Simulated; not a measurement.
What LDA and CCSD(T) cost for C2H8AlNSi

C2H8AlNSi (SMILES CC[N]1[AlH][SiH2]1) has 13 atoms, and is taken here as neutral and with spin multiplicity 1. A run at the CCSD(T)/def2-TZVPP level (289 basis functions) took 2.9 min, on 4 threads of an Arm Neoverse V2. Every run below took under five minutes.

Neighbour distances include: Al–Si 2.30 Å, Si–N 1.77 Å, Al–N 1.78 Å, C–N 1.44 Å. Single points, run with an electronic-structure code. Each one ran with 4 threads of an Arm Neoverse V2.

Method      Basis                       Energy (hartree)  Correlation energy (hartree)  HOMO–LUMO gap (eV)  Dipole (D)  Wall time  Notes
LDA         def2-TZVPP (289 functions)  −664.33542        –                             3.63                –           1.4 s
BLYP-D4     def2-TZVPP (289 functions)  −667.71738        –                             3.71                –           2.3 s
B97M-V      def2-TZVPP (289 functions)  −667.62836        –                             4.07                –           10 s
r²SCAN-D4   def2-TZVPP (289 functions)  −667.63026        –                             4.15                1.33        5.5 s      also forces
HSE06-D4    def2-TZVPP (289 functions)  −667.34968        –                             4.67                –           3.7 s
PBE0-D4     def2-TZVPP (289 functions)  −667.37086        –                             5.43                –           3.5 s
r²SCAN0-D4  def2-TZVPP (289 functions)  −667.60750        –                             5.69                –           5.5 s
B2PLYP      def2-TZVPP (289 functions)  −667.40249        –                             –                   –           6.5 s      13 frozen orbitals
MP2         def2-QZVPP (551 functions)  −666.58107        −0.80775                      –                   –           33 s       13 frozen orbitals
RPA@PBE     def2-TZVPP (289 functions)  −666.99686        −1.30886                      –                   –           6.5 s      13 frozen orbitals
CCSD(T)     def2-TZVPP (289 functions)  −666.59389        −0.84299                      –                   –           2.9 min    13 frozen orbitals

With matching settings and hardware, B2PLYP/def2-TZVPP took about 4.5 times as long as LDA/def2-TZVPP, RPA@PBE/def2-TZVPP about 4.5 times and CCSD(T)/def2-TZVPP about 120 times. No ratio to LDA/def2-TZVPP is drawn for r²SCAN-D4/def2-TZVPP or MP2/def2-QZVPP, since the runs differ in settings.

The CCSD(T)/def2-TZVPP run was launched with:
    dft run in.yaml --threads 4 --pin off --events-out ev --progress --plain --max-ram 10444MiB

Times are wall-clock times, each measured once on a host shared with other jobs, which makes it rough. The program was a development build of December 2026, and later builds may differ in speed. Unless noted, its times include a search for a lower state from other starts. Results belong to these settings; their convergence is not shown here.
